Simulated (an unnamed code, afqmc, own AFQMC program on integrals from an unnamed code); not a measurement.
# Timings for AlNH3: PBE, CCSDT(Q) and more

AlNH3 has 5 atoms, and is taken here as neutral and with spin multiplicity 4, which need not be its ground state. A run at the CCSDT(Q)/cc-pVTZ level (106 basis functions) took 29 s in the unnamed code, on one NVIDIA H100 GPU and 2 threads of an AMD EPYC 7R13 (Zen 3).

Neighbour distances: Al–H 1.59 to 1.88 Å, N–H 1.16 Å. The geometry need not be a minimum. Single points, computed with the unnamed code.

| Method | Basis | Energy (hartree) | Correlation energy (hartree) | Wall time | Hardware | Notes |
| --- | --- | --- | --- | --- | --- | --- |
| PBE | cc-pVTZ (106 functions) | −298.58312 | – | 2.0 s | 1 × NVIDIA H100 + 2 threads, AMD EPYC 7R13 (Zen 3) | unrestricted |
| r²SCAN | cc-pVTZ (106 functions) | −298.74007 | – | 3.3 s | 1 thread, AMD EPYC 7R13 (Zen 3) | unrestricted |
| HF | cc-pVTZ (106 functions) | −297.99006 | – | 0.83 s | 1 thread, AMD EPYC 7R13 (Zen 3) | unrestricted |
| B3LYP | cc-pVTZ (106 functions) | −298.82427 | – | 2.2 s | 1 × NVIDIA H100 + 2 threads, AMD EPYC 7R13 (Zen 3) | unrestricted |
| PBE0 | cc-pVTZ (106 functions) | −298.61400 | – | 1.9 s | 1 thread, AMD EPYC 7R13 (Zen 3) | unrestricted |
| ωB97M-V | cc-pVTZ (106 functions) | −298.74455 | – | 6.5 s | 1 thread, AMD EPYC 7R13 (Zen 3) | unrestricted |
| B2PLYP | cc-pVTZ (106 functions) | −298.63102 | – | 1.7 s | 1 × NVIDIA H100 + 2 threads, AMD EPYC 7R13 (Zen 3) | 6 frozen orbitals; unrestricted |
| MP2 | cc-pVDZ (47 functions) | −298.13336 | −0.16734 | 0.33 s | 1 thread, Arm Neoverse V1 | 6 frozen orbitals; unrestricted |
| RPA@PBE | cc-pVTZ (106 functions) | −298.41996 | −0.45571 | 2.6 s | 1 × NVIDIA H100 + 2 threads, AMD EPYC 7R13 (Zen 3) | 6 frozen orbitals; unrestricted |
| SC-NEVPT2(5,5) | cc-pVTZ (106 functions) | −298.20524 | – | 1.5 s | 1 × NVIDIA H100 + 2 threads, AMD EPYC 7R13 (Zen 3) | frozen core; restricted open-shell |
| CCSD(T) | cc-pVTZ (106 functions) | −298.25072 | −0.26065 | 3.9 s | 1 × NVIDIA H100 + 2 threads, AMD EPYC 7R13 (Zen 3) | 6 frozen orbitals; unrestricted; also forces |
| CCSDT(Q) | cc-pVTZ (106 functions) | −298.25212 | −0.26205 | 29 s | 1 × NVIDIA H100 + 2 threads, AMD EPYC 7R13 (Zen 3) | 6 frozen orbitals; unrestricted |

No ratio to PBE/cc-pVTZ is drawn for the higher levels, because of different hardware or settings or searches for a lower state. CCSDT(Q)/cc-pVTZ lies 1.40 millihartree below CCSD(T)/cc-pVTZ.

The geometry is the same as above. Single point, computed with afqmc (an in-house AFQMC program). Settings: cc-pVTZ (106 functions); unrestricted; 11 correlated electrons; integrals made beforehand. AFQMC/CISD (phaseless, with the CISD trial state; statistical error 0.20 millihartree) result: energy −298.25144 hartree.

The CCSDT(Q)/cc-pVTZ run was launched with `dft run in.yaml --threads 2 --pin off --events-out ev --progress --plain --max-ram 16896MiB --backend cuda --devices 0, --max-vram 18GiB`.

Each time is the wall time of a single run on a shared host, where other jobs can slow it. Other jobs may have used the GPU too. The times of the unnamed code are those of a development build of December 2026. Unless noted, its times include a search for a lower state from other starts. Results belong to these settings; their convergence is not shown here.
